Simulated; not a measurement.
# How long does CCSD(T) take for Li3Cl3?

Li3Cl3 has 6 atoms, and is taken here with a charge of +1 and with spin multiplicity 2. A run at the CCSD(T)/def2-TZVP level (153 basis functions) needed 71 s, on 4 threads of an Arm Neoverse V1, building on an earlier run. Every run below took under five minutes.

Neighbour distances: Li–Cl 2.18 to 2.36 Å, Li–Li 2.90 Å. Single points, run with an electronic-structure code. Settings: def2-TZVP (153 functions); unrestricted; no search from other starts; started from an earlier run. Each run used 4 threads of an Arm Neoverse V1.
- PBE-D4 (also forces): 8.0 s; energy −1402.57371 hartree
- r²SCAN-D4: 14 s; energy −1403.10255 hartree
- HSE06-D4: 8.0 s; energy −1402.66510 hartree
- LC-ωPBE: 7.0 s; energy −1402.78319 hartree
- PBE0-D4: 7.5 s; energy −1402.68997 hartree
- CCSD(T) (15 frozen orbitals): 71 s; energy −1401.67978 hartree, correlation energy −0.73820 hartree

No ratio to PBE-D4 is drawn for the higher levels, since the runs differ in settings.

The CCSD(T) run was launched with `dft run in.yaml --threads 4 --pin off --events-out ev --progress --plain --max-ram 3916MiB`.

Each time is the wall time of a single run on a shared host, where other jobs can slow it. The program was a development build of December 2026, and later builds may differ in speed. Results belong to these settings; their convergence is not shown here.
